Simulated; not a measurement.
C4H3BN2O: results and run times by method

C4H3BN2O (SMILES Bc1ncc(C#N)o1) has 11 atoms, and is taken here as neutral and with spin multiplicity 1. A run at the CCSD(T)/def2-SVP level (127 basis functions) took 63 s, on 2 threads of an AMD EPYC (Zen 3).

Neighbour distances include: C–O 1.35 to 1.38 Å, C–N 1.16 to 1.36 Å, C–C 1.38 to 1.42 Å, B–C 1.54 Å. Single points, computed with an electronic-structure code. Each one ran with 2 threads of an AMD EPYC (Zen 3).

Method   Basis                       Energy (hartree)  Correlation energy (hartree)  Wall time  Notes
MP2      def2-TZVPP (290 functions)  −363.06570        −1.32035                      34 s       8 frozen orbitals
CCSD(T)  def2-SVP (127 functions)    −362.48465        −1.15603                      63 s       8 frozen orbitals

No ratio is drawn from the two times, since the runs differ in settings.

Another geometry was used too. Neighbour distances include: C–O 1.34 to 1.36 Å, C–N 1.15 to 1.34 Å, C–C 1.39 to 1.40 Å, B–C 1.54 Å. Single point, computed with an electronic-structure code. Settings: def2-SVP (127 functions); no search from other starts. r²SCAN-D4 took 5.1 s on 2 threads of an AMD EPYC (Zen 3). Result: energy −363.27128 hartree, HOMO–LUMO gap 3.55 eV.

The CCSD(T)/def2-SVP run was launched with:
    dft run input.yaml --threads 2 --pin off --max-ram 5220MiB --events-out events.jsonl --progress --plain --runs-dir runs

Times are wall-clock times, each measured once on a shared host, where other jobs can slow it. The times of the program are those of a development build of December 2026. Unless noted, its times include a search for a lower state from other starts. The results hold for the settings shown, and need not be converged.
